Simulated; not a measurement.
# How long does CCSD(T) take for Si2H7O2Cl2F?

Si2H7O2Cl2F has 14 atoms, and is taken here as neutral and with spin multiplicity 1. A run at the CCSD(T)/def2-TZVPP level (359 basis functions) finished in 26 s, on one NVIDIA H100 GPU and 4 threads of an AMD EPYC 7R13 (Zen 3).

Neighbour distances include: Si–Cl 2.06 to 2.19 Å, Si–Si 2.53 Å, Si–F 1.65 Å, Si–O 1.69 Å. No bond of normal length joins Si2H4OCl2F, H2O and H, which come within 1.22 Å. The geometry comes from a search for a transition state. Single points, computed with an electronic-structure code.

| Method | Basis | Energy (hartree) | Correlation energy (hartree) | HOMO–LUMO gap (eV) | Wall time | Hardware | Notes |
| --- | --- | --- | --- | --- | --- | --- | --- |
| BLYP-D4 | def2-TZVPP (359 functions) | −1754.14949 | – | – | 12 s | 1 × NVIDIA H100 + 4 threads, AMD EPYC 7R13 (Zen 3) |  |
| PBE-D4 | def2-TZVPP (359 functions) | −1753.26487 | – | – | 11 s | 1 × NVIDIA H100 + 4 threads, AMD EPYC 7R13 (Zen 3) |  |
| B97M-V | def2-TZVPP (359 functions) | −1753.71183 | – | – | 16 s | 1 × NVIDIA H100 + 4 threads, AMD EPYC 7R13 (Zen 3) |  |
| r²SCAN-D4 | def2-TZVPP (359 functions) | −1753.96459 | – | – | 12 s | 1 × NVIDIA H100 + 4 threads, AMD EPYC 7R13 (Zen 3) |  |
| HF | STO-3G (58 functions) | −1730.11445 | – | – | 0.61 s | 4 threads, AMD EPYC 7R13 (Zen 3) |  |
| B3LYP-D4 | def2-TZVPP (359 functions) | −1754.27146 | – | – | 12 s | 1 × NVIDIA H100 + 4 threads, AMD EPYC 7R13 (Zen 3) |  |
| PBE0-D4 | def2-TZVPP (359 functions) | −1753.38900 | – | 6.07 | 15 s | 1 × NVIDIA H100 + 4 threads, AMD EPYC 7R13 (Zen 3) |  |
| ωB97M-V | def2-TZVPP (359 functions) | −1754.01170 | – | – | 13 s | 1 × NVIDIA H100 + 4 threads, AMD EPYC 7R13 (Zen 3) |  |
| B2PLYP | def2-TZVPP (359 functions) | −1753.51852 | – | – | 10 s | 1 × NVIDIA H100 + 4 threads, AMD EPYC 7R13 (Zen 3) | 23 frozen orbitals |
| MP2 | def2-QZVPP (661 functions) | −1751.97067 | −1.56691 | – | 23 s | 1 × NVIDIA H100 + 4 threads, AMD EPYC 7R13 (Zen 3) | 23 frozen orbitals |
| RPA@PBE | def2-TZVPP (359 functions) | −1752.54550 | −2.30032 | – | 19 s | 1 × NVIDIA H100 + 4 threads, AMD EPYC 7R13 (Zen 3) | 23 frozen orbitals |
| CCSD(T) | def2-TZVPP (359 functions) | −1751.90256 | −1.55415 | – | 26 s | 1 × NVIDIA H100 + 4 threads, AMD EPYC 7R13 (Zen 3) | 23 frozen orbitals |

No ratio to PBE-D4/def2-TZVPP is drawn for the higher levels, because of different settings or a GPU on a shared host. A busy host probably lengthened several of these runs.

The CCSD(T)/def2-TZVPP run was launched with `dft run in.yaml --threads 4 --pin off --events-out ev --progress --plain --max-ram 66560MiB --backend cuda --devices 0, --max-vram 37GiB`.

Each time is the wall time of a single run on a shared host, where other jobs can slow it. Other jobs may have used the GPU too. The times of the program are those of a development build of December 2026. Unless noted, its times include a search for a lower state from other starts. The results hold for the settings shown, and need not be converged.
